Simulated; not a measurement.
B2NH5: results and run times by method

B2NH5 has 8 atoms, and is taken here with a charge of −1 and with spin multiplicity 2. A run at the MP2/def2-TZVP level (123 basis functions) needed 2.3 s, on 1 thread of an Arm Neoverse V1. Every run below took under a minute.

Neighbour distances: B–N 1.44 Å, N–H 1.02 Å, B–H 1.22 to 1.23 Å. Single points, computed with an electronic-structure code. Settings: def2-TZVP (123 functions); unrestricted. Hardware for each run: 1 thread of an Arm Neoverse V1.

Method   Energy (hartree)  Correlation energy (hartree)  Wall time  Notes
PBE      −107.36588        –                             7.2 s
HF       −106.76505        –                             2.1 s
B3LYP    −107.54529        –                             4.2 s
ωB97M-V  −107.45681        –                             14 s
MP2      −107.19764        −0.43259                      2.3 s      3 frozen orbitals

No ratio to PBE is drawn for B3LYP, ωB97M-V or MP2, because of searches for a lower state.

The MP2 run was launched with:
    dft run molecule.yaml --threads 1 --pin off --max-ram 3480MiB --events-out events.jsonl --progress --plain --runs-dir runs

Each time is the wall time of a single run on a host shared with other jobs, which makes it rough. The program was a development build of December 2026, and later builds may differ in speed. Unless noted, its times include a search for a lower state from other starts. The results hold for the settings shown, and need not be converged.
